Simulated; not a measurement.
# What r²SCAN and CCSD(T) cost for Si3H7OBr

Si3H7OBr (SMILES O[SiH]([SiH3])[SiH2]Br) has 12 atoms, and is taken here as neutral and with spin multiplicity 1. A run at the CCSD(T)/def2-SVP level (135 basis functions) took 71 s, on 2 threads of an AMD EPYC (Zen 3). Every run below took under five minutes.

Neighbour distances include: Si–Br 2.26 Å, Si–Si 2.34 to 2.36 Å, Si–O 1.68 Å, Si–H 1.49 to 1.50 Å. Single points, computed with an electronic-structure code. Hardware for each run: 2 threads of an AMD EPYC (Zen 3).

| Method | Basis | Energy (hartree) | Correlation energy (hartree) | Wall time | Notes |
| --- | --- | --- | --- | --- | --- |
| MP2 | def2-TZVPP (303 functions) | −3519.19552 | −0.88677 | 42 s | 25 frozen orbitals |
| CCSD(T) | def2-SVP (135 functions) | −3518.37329 | −0.79306 | 71 s | 25 frozen orbitals |

No cost ratio is given, since the runs differ in settings.

Another geometry was used too. Neighbour distances include: Si–Br 2.24 Å, Si–Si 2.31 to 2.32 Å, Si–O 1.64 Å, Si–H 1.46 to 1.48 Å. Single point, run with an electronic-structure code. Settings: def2-SVP (135 functions); no search from other starts. r²SCAN-D4 took 9.0 s on 2 threads of an AMD EPYC (Zen 3). Result: energy −3521.36116 hartree, HOMO–LUMO gap 4.95 eV.

The CCSD(T)/def2-SVP run was launched with `dft run input.yaml --threads 2 --pin off --max-ram 5220MiB --events-out events.jsonl --progress --plain --runs-dir runs`.

Each time is the wall time of a single run on a host shared with other jobs, which makes it rough. The program was a development build of December 2026, and later builds may differ in speed. Unless noted, its times include a search for a lower state from other starts. Results belong to these settings; their convergence is not shown here.
